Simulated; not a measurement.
Timings for LiMgNH2: PBE, CCSD(T) and more

LiMgNH2 has 5 atoms, and is taken here as neutral and with spin multiplicity 1. A run at the CCSD(T)/def2-TZVPP level (110 basis functions) took 6.0 s, on 2 threads of an Arm Neoverse V1. Every run below took under ten seconds.

Neighbour distances include: Mg–N 1.89 Å, Li–Mg 3.35 Å, Li–N 1.74 Å, Mg–H 1.72 Å. Single points, computed with an electronic-structure code. Settings: def2-TZVPP (110 functions). Each one ran with 2 threads of an Arm Neoverse V1.

Method     Energy (hartree)  Correlation energy (hartree)  HOMO–LUMO gap (eV)  Wall time  Notes
PBE-D4     −263.35654        –                             –                   0.90 s
r²SCAN-D4  −263.50683        –                             –                   1.9 s
B3LYP-D4   −263.60967        –                             –                   1.0 s
PBE0-D4    −263.37729        –                             3.74                0.95 s
ωB97M-V    −263.52771        –                             –                   4.2 s
CCSD(T)    −263.18684        −0.50871                      –                   6.0 s      2 frozen orbitals

At the same numerical settings on the same kind of machine, ωB97M-V took about 2.2 times as long as r²SCAN-D4, and CCSD(T) about 3.2 times. No ratio to r²SCAN-D4 is drawn for PBE0-D4, because of a very short run.

The CCSD(T) run was launched with:
    dft run in.yaml --threads 2 --pin off --events-out ev --progress --plain --max-ram 4352MiB

Each time is the wall time of a single run on a host shared with other jobs, which makes it rough. The times of the program are those of a development build of December 2026. Unless noted, its times include a search for a lower state from other starts. Results belong to these settings; their convergence is not shown here.
